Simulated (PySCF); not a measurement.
# How long does B3LYP take for C6H10Se?

C6H10Se (SMILES C=CC[Se]CC=C) has 17 atoms, and is taken here as neutral and with spin multiplicity 1. An NMR calculation at the B3LYP/pcSseg-1 level (193 basis functions) took 98 s in PySCF, on 1 thread of an Intel Xeon at 2.3 GHz. Every run below took under five minutes.

Neighbour distances: C–Se 1.99 Å, C–C 1.32 to 1.48 Å, C–H 1.08 to 1.09 Å. NMR calculations, run with PySCF 2.14.0 (with in-house routines). Settings: pcSseg-1 (193 functions); density fitting. Each run used 1 thread of an Intel Xeon at 2.3 GHz.

| Method | Mean C shielding (ppm) | Mean H shielding (ppm) | HOMO–LUMO gap (eV) | Wall time |
| --- | --- | --- | --- | --- |
| PBE | 79.4 | 26.98 | 3.78 | 2.8 min |
| B3LYP | 77.8 | 27.24 | 5.45 | 98 s |
| PBE0 | 83.5 | 27.06 | 5.90 | 84 s |

No ratio to PBE is drawn for B3LYP or PBE0, because of possibly different loads on the hosts. A busy host probably lengthened the runs of PBE, B3LYP and PBE0.

Times are wall-clock times, each measured once on a shared host, where other jobs can slow it. Results belong to these settings; their convergence is not shown here.
